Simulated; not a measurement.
# The cost of calculations on BaGe

The system is a crystal of composition BaGe. A run at the r²SCAN level (8 atoms, 12×12×2 k mesh) took 26 s, on 1 thread of an AMD EPYC 9R45 (Zen 5). Every run below took under five minutes.

Starting cell: 8 atoms, space group P6_3/mmc, edges of 4.693, 4.693 and 17.465 Å, angles of 90°, 90° and 120°, 41.65 Å³ per atom. Relaxation of cell and atoms, computed with an electronic-structure code. Settings: plane waves to 420 eV with PAW; a 12×12×2 k mesh; no spin polarisation. PBE took 66 s on 1 thread of an AMD EPYC 9R45 (Zen 5). Result: relaxed volume 40.86 Å³/atom, no gap.

Another cell: 8 atoms, space group P6_3/mmc, edges of 4.598, 4.598 and 17.848 Å, angles of 90°, 90° and 120°, 40.86 Å³ per atom. Single point with forces and stress, computed with an electronic-structure code. Settings: plane waves to 500 eV with PAW; a 12×12×2 k mesh; no spin polarisation. r²SCAN took 26 s on 1 thread of an AMD EPYC 9R45 (Zen 5). Result: no gap, pressure −0.3 GPa, largest force 0.071 eV/Å.

The r²SCAN run was launched with `dft run input.yaml --threads 1 --pin off --max-ram 2560MiB --backend cpu --events-out ev --progress --plain --runs-dir out`.

Each time is the wall time of a single run on a shared host, where other jobs can slow it. The program was a development build of December 2026, and later builds may differ in speed. Results belong to these settings; their convergence is not shown here.
